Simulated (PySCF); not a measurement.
C3H9BFNO: results and run times by method

C3H9BFNO (SMILES COB(F)N(C)C) has 16 atoms, and is taken here as neutral and with spin multiplicity 1. An NMR calculation at the B3LYP/pcSseg-1 level (164 basis functions) took 11 s in PySCF, on 1 thread of an AMD EPYC 9R45 (Zen 5). Every run below took under a minute.

Neighbour distances include: C–O 1.41 Å, B–F 1.35 Å, B–O 1.35 Å, C–N 1.45 Å. NMR calculation, computed with PySCF 2.14.0 (with in-house routines). Settings: pcSseg-1 (164 functions); density fitting. B3LYP took 11 s on 1 thread of an AMD EPYC 9R45 (Zen 5). Result: mean C shielding 138.0 ppm, mean H shielding 28.64 ppm, HOMO–LUMO gap 7.65 eV.

Neighbour distances include: C–O 1.41 Å, B–F 1.35 Å, B–O 1.35 Å, C–N 1.45 Å. NMR calculation, run with PySCF 2.14.0 (with in-house routines). Settings: pcSseg-1 (164 functions); density fitting; continuum solvent, water. PBE0 took 17 s on 1 thread of an Intel Xeon at 2.8 GHz. Result: mean C shielding 144.1 ppm, mean H shielding 28.48 ppm, HOMO–LUMO gap 8.32 eV.

Times are wall-clock times, each measured once on a host shared with other jobs, which makes it rough. The results hold for the settings shown, and need not be converged.
